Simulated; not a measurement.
# What PBE and CCSD(T) cost for N2Br

N2Br (SMILES N#N.[Br-]) has 3 atoms, and is taken here with a charge of −1 and with spin multiplicity 1. A run at the CCSD(T)/def2-TZVPPD level (131 basis functions) needed 7.5 s, on 2 threads of an Arm Neoverse V1.

Neighbour distances: N–N 1.09 Å. No bond of normal length joins Br and N2, which come within 3.84 Å. Single points, run with an electronic-structure code. Each one ran with 2 threads of an Arm Neoverse V1.

| Method | Basis | Energy (hartree) | Correlation energy (hartree) | HOMO–LUMO gap (eV) | Wall time | Notes |
| --- | --- | --- | --- | --- | --- | --- |
| PBE-D4 | def2-TZVPPD (131 functions) | −2683.30598 | – | – | 1.0 s |  |
| revPBE-D4 | def2-TZVPPD (131 functions) | −2683.56986 | – | – | 1.1 s |  |
| B97M-V | def2-TZVPPD (131 functions) | −2683.33141 | – | – | 4.0 s |  |
| r²SCAN-D4 | def2-TZVPPD (131 functions) | −2683.73798 | – | – | 2.2 s |  |
| B3LYP-D4 | def2-TZVPPD (131 functions) | −2683.84924 | – | – | 1.4 s |  |
| PBE0-D4 | def2-TZVPPD (131 functions) | −2683.38963 | – | 4.30 | 1.3 s |  |
| ωB97M-V | def2-TZVPPD (131 functions) | −2683.65009 | – | – | 4.1 s |  |
| B2PLYP | def2-TZVPPD (131 functions) | −2683.36228 | – | – | 2.4 s | 11 frozen orbitals |
| MP2 | def2-QZVPPD (224 functions) | −2682.53253 | −1.00199 | – | 5.5 s | 11 frozen orbitals |
| CCSD(T) | def2-TZVPPD (131 functions) | −2682.16777 | −0.69004 | – | 7.5 s | 11 frozen orbitals |

On like hardware and at like settings, ωB97M-V/def2-TZVPPD took about 4.1 times as long as PBE-D4/def2-TZVPPD, B2PLYP/def2-TZVPPD about 2.4 times and CCSD(T)/def2-TZVPPD about 7.5 times. No ratio to PBE-D4/def2-TZVPPD is drawn for MP2/def2-QZVPPD, since the runs differ in settings.

The CCSD(T)/def2-TZVPPD run was launched with `dft run in.yaml --threads 2 --pin off --events-out ev --progress --plain --max-ram 5222MiB`.

Each time is the wall time of a single run on a shared host, where other jobs can slow it. The program was a development build of December 2026, and later builds may differ in speed. Unless noted, its times include a search for a lower state from other starts. The results hold for the settings shown, and need not be converged.
